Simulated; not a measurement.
# How long does RPA@PBE take for Ni3H4?

Ni3H4 has 7 atoms, and is taken here as neutral and with spin multiplicity 1. A run at the RPA@PBE/def2-TZVP level (159 basis functions) took 12 s, on 4 threads of an Arm Neoverse V2, building on an earlier run.

Neighbour distances: Ni–Ni 2.15 to 2.30 Å, Ni–H 1.59 to 1.69 Å. Single points, computed with an electronic-structure code. Settings: no search from other starts.

| Method | Basis | Energy (hartree) | Correlation energy (hartree) | HOMO–LUMO gap (eV) | Wall time | Hardware | Notes |
| --- | --- | --- | --- | --- | --- | --- | --- |
| PBE-D4 | def2-TZVP (159 functions) | −4526.70981 | – | 0.21 | 3.8 s | 2 threads, Arm Neoverse V2 | started from an earlier run |
| revPBE-D4 | def2-TZVP (159 functions) | −4527.14173 | – | 0.22 | 3.9 s | 2 threads, Arm Neoverse V2 | started from an earlier run |
| r²SCAN-D4 | def2-TZVP (159 functions) | −4527.33821 | – | 0.42 | 9.5 s | 2 threads, Arm Neoverse V2 | started from an earlier run |
| HF | 6-31G (89 functions) | −4521.65379 | – | 5.11 | 3.1 s | 2 threads, Arm Neoverse V2 |  |
| B3LYP-D4 | def2-TZVP (159 functions) | −4527.46411 | – | 1.88 | 10 s | 2 threads, Arm Neoverse V2 | started from an earlier run |
| PBE0-D4 | def2-TZVP (159 functions) | −4526.57469 | – | 2.27 | 9.0 s | 2 threads, Arm Neoverse V2 | started from an earlier run |
| r²SCANh-D4 | def2-TZVP (159 functions) | −4527.22608 | – | 1.29 | 13 s | 2 threads, Arm Neoverse V2 | started from an earlier run |
| B2PLYP | def2-TZVP (159 functions) | −4526.72920 | – | – | 14 s | 2 threads, Arm Neoverse V2 | 15 frozen orbitals; started from an earlier run |
| RPA@PBE | def2-TZVP (159 functions) | −4525.11085 | −3.05432 | – | 12 s | 4 threads, Arm Neoverse V2 | 15 frozen orbitals; started from an earlier run |

No ratio to PBE-D4/def2-TZVP is drawn for the higher levels, because of different hardware or a start from an earlier run.

The RPA@PBE/def2-TZVP run was launched with `dft run in.yaml --threads 4 --pin off --events-out ev --progress --plain --max-ram 3916MiB`.

Times are wall-clock times, each measured once on a host shared with other jobs, which makes it rough. The program was a development build of December 2026, and later builds may differ in speed. The results hold for the settings shown, and need not be converged.
